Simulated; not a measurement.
What r²SCAN and PBE0 cost for CH3AlBrF

CH3AlBrF (SMILES [CH3][Al]([F])[Br]) has 7 atoms, and is taken here as neutral and with spin multiplicity 3, which need not be its ground state. A run at the PBE0/def2-TZVPD level (204 basis functions) needed 56 s, on 2 threads of an Intel Xeon Platinum 8259CL (Cascade Lake).

Neighbour distances: Al–Br 2.25 Å, Al–F 1.66 Å, Al–C 1.93 Å, C–H 1.10 Å. Single point, run with an electronic-structure code. Settings: def2-TZVPD (204 functions); unrestricted. PBE0 took 56 s on 2 threads of an Intel Xeon Platinum 8259CL (Cascade Lake). Result: energy −2955.78499 hartree.

Another geometry was used too. Neighbour distances: Al–Br 2.26 Å, Al–F 1.65 Å, Al–C 1.97 Å, C–H 1.09 Å. Single point, computed with an electronic-structure code. Settings: def2-SVP (93 functions); unrestricted; no search from other starts. r²SCAN-D4 took 3.9 s on 2 threads of an Intel Xeon Platinum 8259CL (Cascade Lake). Result: energy −2955.67438 hartree.

The PBE0/def2-TZVPD run was launched with:
    dft run input.yaml --threads 2 --pin off --max-ram 4350MiB --events-out events.jsonl --progress --plain --runs-dir runs

Times are wall-clock times, each measured once on a host shared with other jobs, which makes it rough. The times of the program are those of a development build of December 2026. Unless noted, its times include a search for a lower state from other starts. Results belong to these settings; their convergence is not shown here.
